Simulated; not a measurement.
# The cost of calculations on AlN2

AlN2 has 3 atoms, and is taken here as neutral and with spin multiplicity 4, which need not be its ground state. A run at the CCSDT(Q)/cc-pVDZ level (46 basis functions) finished in 59 s, on 1 thread of an Intel Xeon 6975P-C (Granite Rapids). Every run below took under a minute.

Neighbour distances: Al–N 1.74 to 1.87 Å. Single points, run with an electronic-structure code.

| Method | Basis | Energy (hartree) | Correlation energy (hartree) | Wall time | Hardware | Notes |
| --- | --- | --- | --- | --- | --- | --- |
| LDA | cc-pVTZ (94 functions) | −349.79400 | – | 14 s | 1 × NVIDIA H100 + 2 threads, AMD EPYC 7R13 (Zen 3) | unrestricted |
| PBE | cc-pVTZ (94 functions) | −351.48778 | – | 7.5 s | 1 × NVIDIA H100 + 2 threads, AMD EPYC 7R13 (Zen 3) | unrestricted |
| r²SCAN | cc-pVTZ (94 functions) | −351.66478 | – | 20 s | 1 × NVIDIA H100 + 2 threads, AMD EPYC 7R13 (Zen 3) | unrestricted |
| HF | cc-pVTZ (94 functions) | −350.69565 | – | 10 s | 1 thread, AMD EPYC 7R13 (Zen 3) | unrestricted |
| B3LYP | cc-pVTZ (94 functions) | −351.76525 | – | 11 s | 1 × NVIDIA H100 + 2 threads, AMD EPYC 7R13 (Zen 3) | unrestricted |
| PBE0 | cc-pVTZ (94 functions) | −351.49817 | – | 9.0 s | 1 × NVIDIA H100 + 2 threads, AMD EPYC 7R13 (Zen 3) | unrestricted |
| ωB97M-V | cc-pVTZ (94 functions) | −351.69068 | – | 18 s | 1 × NVIDIA H100 + 2 threads, AMD EPYC 7R13 (Zen 3) | unrestricted |
| B2PLYP | cc-pVTZ (94 functions) | −351.54533 | – | 13 s | 1 × NVIDIA H100 + 2 threads, AMD EPYC 7R13 (Zen 3) | 7 frozen orbitals; unrestricted |
| MP2 | def2-SVP (46 functions) | −350.75655 | −0.30861 | 1.5 s | 1 thread, Intel Xeon 6975P-C (Granite Rapids) | no frozen orbitals; restricted open-shell |
| RPA@PBE | cc-pVTZ (94 functions) | −351.30238 | −0.68042 | 9.0 s | 1 × NVIDIA H100 + 2 threads, AMD EPYC 7R13 (Zen 3) | 7 frozen orbitals; unrestricted |
| MRCISD+Q(5,7) | STO-3G (19 functions) | −346.46516 | – | 3.3 s | 1 thread, Intel Xeon 6975P-C (Granite Rapids) | frozen core; restricted open-shell |
| CCSD(T) | cc-pVDZ (46 functions) | −350.97587 | −0.34687 | 12 s | 1 thread, Intel Xeon 6975P-C (Granite Rapids) | 7 frozen orbitals; restricted open-shell |
| CCSDT(Q) | cc-pVDZ (46 functions) | −350.98188 | −0.35287 | 59 s | 1 thread, Intel Xeon 6975P-C (Granite Rapids) | 7 frozen orbitals; restricted open-shell |

No ratio to PBE/cc-pVTZ is drawn for the higher levels, because of different hardware or settings or searches for a lower state. ⟨S²⟩ of the unrestricted determinant reaches 4.31, against 3.75 for a pure spin state. CCSDT(Q)/cc-pVDZ lies 6.01 millihartree below CCSD(T)/cc-pVDZ. The T1 diagnostic reaches 0.088, so coupled cluster is less dependable here than usual.

The CCSDT(Q)/cc-pVDZ run was launched with `dft run in.yaml --threads 1 --pin off --events-out ev --progress --plain --max-ram 2393MiB`.

Times are wall-clock times, each measured once on a host shared with other jobs, which makes it rough. Other jobs may have used the GPU too. The times of the program are those of a development build of December 2026. Unless noted, its times include a search for a lower state from other starts. The results hold for the settings shown, and need not be converged.
